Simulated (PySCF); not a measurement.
# What CAM-B3LYP and PBE0 cost for C5H5NSe

C5H5NSe (SMILES N#CC1C=C[Se]C1) has 12 atoms, and is taken here as neutral and with spin multiplicity 1. An NMR calculation at the PBE0/pcSseg-1 level (168 basis functions) took 48 s in PySCF, on 1 thread of an Arm Neoverse N1. Every run below took under five minutes.

Neighbour distances: C–Se 1.86 to 1.96 Å, C–N 1.14 Å, C–C 1.35 to 1.55 Å, C–H 1.05 to 1.13 Å. TDDFT calculation with polarisability and fields on a grid, run with PySCF 2.14.0 (with in-house routines). Settings: def2-SVPD (201 functions); density fitting. CAM-B3LYP (5 singlets and 2 triplets) took 69 s on 1 thread of an Arm Neoverse N1. Result: lowest singlet excitation 4.22 eV, HOMO–LUMO gap 7.79 eV.

The geometry is the same as above. NMR calculation with field gradients and fields on a grid, run with PySCF 2.14.0 (with in-house routines). Settings: pcSseg-1 (168 functions); density fitting. PBE0 took 48 s on 1 thread of an Arm Neoverse N1. Result: mean C shielding 91.4 ppm, mean H shielding 27.07 ppm, HOMO–LUMO gap 5.56 eV.

Each time is the wall time of a single run on a host shared with other jobs, which makes it rough. The results hold for the settings shown, and need not be converged.
